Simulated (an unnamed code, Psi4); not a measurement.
# How long does CCSD(T) take for SnH2S2?

SnH2S2 (SMILES [SH][Sn][SH]) has 5 atoms, and is taken here as neutral and with spin multiplicity 1. A run at the CCSD(T)/def2-TZVPP level (162 basis functions) took 9.5 s in the unnamed code, on 4 threads of an Intel Xeon 6975P-C (Granite Rapids).

Neighbour distances: Sn–S 2.44 Å, S–H 1.34 Å. Single points, run with the unnamed code. Settings: core potential. Each one ran with 4 threads of an Intel Xeon 6975P-C (Granite Rapids).

| Method | Basis | Energy (hartree) | Correlation energy (hartree) | HOMO–LUMO gap (eV) | Dipole (D) | Wall time | Notes |
| --- | --- | --- | --- | --- | --- | --- | --- |
| LDA | def2-TZVPP (162 functions) | −1008.90455 | – | 3.02 | – | 0.45 s |  |
| revPBE-D4 | def2-TZVPP (162 functions) | −1011.90948 | – | 3.14 | – | 0.60 s |  |
| B97M-V | def2-TZVPP (162 functions) | −1011.78530 | – | 3.36 | – | 2.0 s |  |
| r²SCAN-D4 | def2-TZVPP (162 functions) | −1012.01749 | – | 3.44 | 0.56 | 1.5 s | also forces |
| HSE06-D4 | def2-TZVPP (162 functions) | −1011.70563 | – | 4.03 | – | 0.95 s |  |
| PBE0-D4 | def2-TZVPP (162 functions) | −1011.72184 | – | 4.77 | – | 0.85 s |  |
| r²SCANh-D4 | def2-TZVPP (162 functions) | −1012.00101 | – | 4.08 | – | 1.5 s |  |
| B2PLYP | def2-TZVPP (162 functions) | −1011.52695 | – | – | – | 1.8 s | 14 frozen orbitals |
| MP2 | def2-QZVPP (282 functions) | −1010.60966 | −0.90772 | – | – | 4.1 s | 14 frozen orbitals |
| RPA@PBE | def2-TZVPP (162 functions) | −1010.66328 | −1.03346 | – | – | 1.6 s | 14 frozen orbitals |
| CCSD(T) | def2-TZVPP (162 functions) | −1010.39527 | −0.71770 | – | – | 9.5 s | 14 frozen orbitals |

With matching settings and hardware, B2PLYP/def2-TZVPP took about 0.89 times as long as B97M-V/def2-TZVPP, RPA@PBE/def2-TZVPP about 0.82 times and CCSD(T)/def2-TZVPP about 4.9 times. A ratio under one can come from fewer iterations or a quieter host. No ratio to B97M-V/def2-TZVPP is drawn for HSE06-D4/def2-TZVPP, PBE0-D4/def2-TZVPP or MP2/def2-QZVPP, because of different settings or a very short run.

Neighbour distances: Sn–S 2.44 Å, S–H 1.34 Å. Single points, run with Psi4 1.11. Settings: density fitting; core potential. Each one ran with 2 threads of an Intel Xeon at 2.5 GHz (Skylake/Cascade Lake).

| Method | Basis | Energy (hartree) | Correlation energy (hartree) | HOMO–LUMO gap (eV) | Dipole (D) | Notes |
| --- | --- | --- | --- | --- | --- | --- |
| PBE-D4 | def2-TZVPP (162 functions) | −1011.65425 | – | 3.11 | 0.58 |  |
| r²SCAN-D4 | def2-TZVPP (162 functions) | −1012.01771 | – | 3.44 | 0.54 |  |
| B3LYP-D4 | def2-TZVPP (162 functions) | −1012.11131 | – | 4.40 | 0.76 |  |
| MP2 | def2-QZVPP (282 functions) | −1010.60920 | −0.90736 | – | – | 14 frozen orbitals; density fitting for correlation |
| CCSD(T) | def2-TZVPP (162 functions) | −1010.39577 | −0.71828 | – | – | 14 frozen orbitals; density fitting for correlation |

No ratio to PBE-D4/def2-TZVPP is drawn for the higher levels, since the runs differ in settings.

The CCSD(T)/def2-TZVPP (unnamed code) run was launched with `dft run in.yaml --threads 4 --pin off --events-out ev --progress --plain --max-ram 10444MiB`.

Times are wall-clock times, each measured once on a shared host, where other jobs can slow it. The times of the unnamed code are those of a development build of December 2026. Unless noted, its times include a search for a lower state from other starts. Results belong to these settings; their convergence is not shown here.
